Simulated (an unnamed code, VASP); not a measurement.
The cost of calculations on P

The system is a crystal of composition P. A run at the r²SCAN level (8 atoms, 4×4×4 k mesh) finished in 11 min in VASP, with 1 MPI rank on an Intel Xeon Platinum 8375C (Ice Lake).

Cell: 8 atoms, space group C2/m, edges of 6.460, 6.460 and 5.581 Å, angles of 90.2°, 90.2° and 83.3°, 28.91 Å³ per atom. Single points with forces and stress, run with VASP 6.6.1. Settings: no spin polarisation.

Method  Basis            k mesh  Gap (eV)  Pressure (GPa)  Largest force (eV/Å)  Wall time  Hardware                                               Notes
PBE     PAW (P), 520 eV  4×4×5   3.14      1.7             0.534                 5.2 min    1 MPI rank, Intel Xeon Platinum 8259CL (Cascade Lake)  also fields on a grid
PBEsol  PAW (P), 520 eV  4×4×5   3.09      0.5             0.487                 92 s       1 MPI rank, Intel Xeon 6975P-C (Granite Rapids)        also fields on a grid
r²SCAN  PAW (P), 550 eV  4×4×4   3.41      0.0             0.018                 11 min     1 MPI rank, Intel Xeon Platinum 8375C (Ice Lake)

No ratio to PBE is drawn for r²SCAN, since the runs differ in hardware and settings. The time of r²SCAN includes a first step with PBE, which took 2.8 min.

The starting cell is the same as above. Relaxations of cell and atoms, run with the unnamed code. Further output: fields on a grid. Settings: a 4×4×4 k mesh; no spin polarisation.

Method  Basis        Relaxed volume (Å³/atom)  Gap (eV)  Hardware
PBEsol  PAW, 420 eV  23.90                     2.06      2 threads, Arm Neoverse V1
r²SCAN  PAW, 500 eV  28.77                     3.34      2 threads, AMD EPYC 7R32 (Zen 2)

Each step of the r²SCAN (VASP) run was launched with:
    mpirun -np 1 vasp_std > vasp.out

Times are wall-clock times, each measured once on a shared host, where other jobs can slow it. The unnamed code was a development build of December 2026. Gaps are read on the k mesh, which can miss the band edges. The results hold for the settings shown, and need not be converged.
